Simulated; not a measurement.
# The cost of calculations on C4H10B2O

C4H10B2O (SMILES BC1CCOC1B) has 17 atoms, and is taken here as neutral and with spin multiplicity 1. A run at the r²SCAN-D4/def2-SVP level (148 basis functions) needed 9.6 s, on 2 threads of an Intel Xeon at 2.5 GHz (Skylake/Cascade Lake). Every run below took under ten seconds.

Neighbour distances include: C–O 1.41 to 1.42 Å, C–C 1.53 to 1.58 Å, B–C 1.57 Å, C–H 1.09 to 1.11 Å. Single points, computed with an electronic-structure code. Each one ran with 2 threads of an Intel Xeon at 2.5 GHz (Skylake/Cascade Lake).
- r²SCAN-D4 (def2-SVP, 148 functions; no search from other starts): 9.6 s; energy −282.90270 hartree, HOMO–LUMO gap 3.21 eV
- HF (STO-3G, 45 functions): 1.2 s; energy −278.02142 hartree

No cost ratio is given, since the runs differ in settings.

The r²SCAN-D4/def2-SVP run was launched with `dft run input.yaml --threads 2 --pin off --max-ram 5220MiB --events-out events.jsonl --progress --plain --runs-dir runs`.

Times are wall-clock times, each measured once on a shared host, where other jobs can slow it. The times of the program are those of a development build of December 2026. Unless noted, its times include a search for a lower state from other starts. Results belong to these settings; their convergence is not shown here.
